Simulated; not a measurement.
# What r²SCAN and CCSD(T) cost for CH6AlB

CH6AlB (SMILES [BH3-][Al+][CH3]) has 9 atoms, and is taken here as neutral and with spin multiplicity 1. A run at the CCSD(T)/def2-TZVP level (135 basis functions) finished in 13 s, on 2 threads of an Intel Xeon at 2.5 GHz (Skylake/Cascade Lake).

Neighbour distances: Al–C 1.95 Å, Al–B 2.02 Å, C–H 1.09 to 1.10 Å, B–H 1.20 to 1.25 Å. Single points, computed with an electronic-structure code. Each one ran with 2 threads of an Intel Xeon at 2.5 GHz (Skylake/Cascade Lake).

| Method | Basis | Energy (hartree) | Correlation energy (hartree) | HOMO–LUMO gap (eV) | Dipole (D) | Wall time | Notes |
| --- | --- | --- | --- | --- | --- | --- | --- |
| PBE0 | def2-TZVPD (171 functions) | −308.77690 | – | 5.00 | 3.98 | 5.4 s | also forces |
| CCSD(T) | def2-TZVP (135 functions) | −308.36255 | −0.42905 | – | – | 13 s | 7 frozen orbitals |

No cost ratio is given, since the runs differ in settings.

Another geometry was used too. Neighbour distances: Al–C 2.02 Å, Al–B 2.02 Å, C–H 1.10 Å, B–H 1.20 Å. Single point, run with an electronic-structure code. Settings: def2-SVP (76 functions); no search from other starts. r²SCAN-D4 took 1.7 s on 2 threads of an Intel Xeon at 2.5 GHz (Skylake/Cascade Lake). Result: energy −308.74475 hartree.

The CCSD(T)/def2-TZVP run was launched with `dft run input.yaml --threads 2 --pin off --max-ram 4350MiB --events-out events.jsonl --progress --plain --runs-dir runs`.

Times are wall-clock times, each measured once on a host shared with other jobs, which makes it rough. The program was a development build of December 2026, and later builds may differ in speed. Unless noted, its times include a search for a lower state from other starts. The results hold for the settings shown, and need not be converged.
